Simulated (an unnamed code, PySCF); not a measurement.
# Timings for C5H6ClFO2: r²SCAN and more

C5H6ClFO2 (SMILES O=C(C=CCl)COCF) has 15 atoms, and is taken here as neutral and with spin multiplicity 1.

Neighbour distances include: C–Cl 1.69 Å, C–F 1.38 Å, C–O 1.21 to 1.42 Å, C–C 1.33 to 1.53 Å. Single points, computed with the unnamed code. Each one ran with 4 threads of an Arm Neoverse V1.

| Method | Basis | Energy (hartree) | Wall time | Notes |
| --- | --- | --- | --- | --- |
| r²SCAN-D4 | def2-SVP (160 functions) | −903.85466 | 2.4 s | no search from other starts |
| HF | STO-3G (55 functions) | −890.74775 | 0.26 s |  |

No ratio is drawn from the two times, since the runs differ in settings.

Another geometry was used too. Neighbour distances include: C–Cl 1.70 Å, C–F 1.38 Å, C–O 1.21 to 1.42 Å, C–C 1.33 to 1.53 Å. NMR calculation, run with PySCF 2.14.0 (with in-house routines). Settings: pcSseg-1 (190 functions); density fitting; PBE0. Result: mean C shielding 52.1 ppm, mean H shielding 25.81 ppm, HOMO–LUMO gap 5.54 eV.

The r²SCAN-D4/def2-SVP run was launched with `dft run input.yaml --threads 4 --pin off --max-ram 7830MiB --events-out events.jsonl --progress --plain --runs-dir runs`.

Each time is the wall time of a single run on a host shared with other jobs, which makes it rough. The times of the unnamed code are those of a development build of December 2026. Unless noted, its times include a search for a lower state from other starts. Results belong to these settings; their convergence is not shown here.
